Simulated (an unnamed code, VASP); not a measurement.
KLuS2: PBEsol and r²SCAN

The system is a crystal of composition KLuS2. A relaxation of cell and atoms at the r²SCAN+rVV10 level (8 atoms, 6×6×6 k mesh) needed 74 s in the unnamed code, on 4 threads of an Arm Neoverse V1.

Starting cell: 8 atoms, space group I4_1/amd, edges of 7.080 Å, angles of 132.8°, 132.8° and 69°, 23.47 Å³ per atom. Relaxation of cell and atoms, run with the unnamed code. Settings: plane waves to 500 eV with PAW; a 6×6×6 k mesh; no spin polarisation. r²SCAN+rVV10 took 74 s on 4 threads of an Arm Neoverse V1. Result: relaxed volume 23.83 Å³/atom, gap 2.43 eV.

The cell is the same as at the start above. Single point with forces and stress, run with VASP 6.6.1. Settings: plane waves to 600 eV with PAW (K_sv, Lu, S); a 6×6×6 k mesh; no spin polarisation; PBEsol. Result: gap 1.93 eV, pressure 0.2 GPa, largest force 0.017 eV/Å.

The r²SCAN+rVV10 run was launched with:
    dft run input.yaml --threads 4 --pin off --max-ram 4608MiB --backend cpu --events-out ev --progress --plain --runs-dir out

Each time is the wall time of a single run on a shared host, where other jobs can slow it. The unnamed code was a development build of December 2026, and later builds may differ in speed. Gaps are read on the k mesh, which can miss the band edges. Results belong to these settings; their convergence is not shown here.
